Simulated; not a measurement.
# The cost of calculations on B2Ge

B2Ge has 3 atoms, and is taken here as neutral and with spin multiplicity 1. A run at the CCSDT(Q)/cc-pVTZ level (103 basis functions) finished in 11 s, on one NVIDIA H100 GPU and 2 threads of an AMD EPYC 7R13 (Zen 3).

Neighbour distances: B–Ge 2.00 Å, B–B 1.51 Å. Single points, run with an electronic-structure code.

| Method | Basis | Energy (hartree) | Correlation energy (hartree) | Wall time | Hardware | Notes |
| --- | --- | --- | --- | --- | --- | --- |
| PBE | cc-pVTZ (103 functions) | −2126.17359 | – | 14 s | 1 thread, AMD EPYC 7R13 (Zen 3) | unrestricted |
| r²SCAN | cc-pVTZ (103 functions) | −2126.51708 | – | 36 s | 1 thread, AMD EPYC 7R13 (Zen 3) | unrestricted |
| HF | cc-pVTZ (103 functions) | −2124.59223 | – | 16 s | 1 thread, AMD EPYC 7R13 (Zen 3) | unrestricted |
| B3LYP | cc-pVTZ (103 functions) | −2126.60680 | – | 13 s | 1 thread, AMD EPYC 7R13 (Zen 3) | unrestricted |
| PBE0 | cc-pVTZ (103 functions) | −2126.22154 | – | 14 s | 1 thread, AMD EPYC 7R13 (Zen 3) | unrestricted |
| ωB97M-V | cc-pVTZ (103 functions) | −2126.41944 | – | 32 s | 1 thread, AMD EPYC 7R13 (Zen 3) | unrestricted |
| B2PLYP | cc-pVTZ (103 functions) | −2126.09182 | – | 25 s | 1 thread, AMD EPYC 7R13 (Zen 3) | 16 frozen orbitals; unrestricted |
| RPA@PBE | cc-pVTZ (103 functions) | −2125.02502 | −0.49948 | 19 s | 1 thread, AMD EPYC 7R13 (Zen 3) | 16 frozen orbitals; unrestricted |
| CCSD(T) | cc-pVTZ (103 functions) | −2124.89899 | −0.34120 | 4.3 s | 1 thread, AMD EPYC 7R13 (Zen 3) | 16 frozen orbitals |
| CCSD(T) | def2-QZVPP (203 functions) | −2124.91666 | −0.35368 | 29 s | 1 thread, Arm Neoverse V2 | 16 frozen orbitals |
| CCSDT(Q) | cc-pVTZ (103 functions) | −2124.90234 | −0.34455 | 11 s | 1 × NVIDIA H100 + 2 threads, AMD EPYC 7R13 (Zen 3) | 16 frozen orbitals |
| CCSDTQ | cc-pVDZ (55 functions) | −2124.78095 | −0.30151 | 12 s | 1 × NVIDIA H100 + 2 threads, AMD EPYC 7R13 (Zen 3) | 16 frozen orbitals |

No ratio to PBE/cc-pVTZ is drawn for the higher levels, because of different hardware or settings or searches for a lower state. ⟨S²⟩ of the unrestricted determinant reaches 1.50, against 0.00 for a pure spin state. CCSDT(Q)/cc-pVTZ lies 3.35 millihartree below CCSD(T)/cc-pVTZ. The T1 diagnostic reaches 0.087, so coupled cluster is less dependable here than usual.

The CCSDT(Q)/cc-pVTZ run was launched with `dft run in.yaml --threads 2 --pin off --events-out ev --progress --plain --max-ram 24576MiB --backend cuda --devices 0, --max-vram 18GiB`.

Each time is the wall time of a single run on a host shared with other jobs, which makes it rough. Other jobs may have used the GPU too. The times of the program are those of a development build of December 2026. Unless noted, its times include a search for a lower state from other starts. The results hold for the settings shown, and need not be converged.
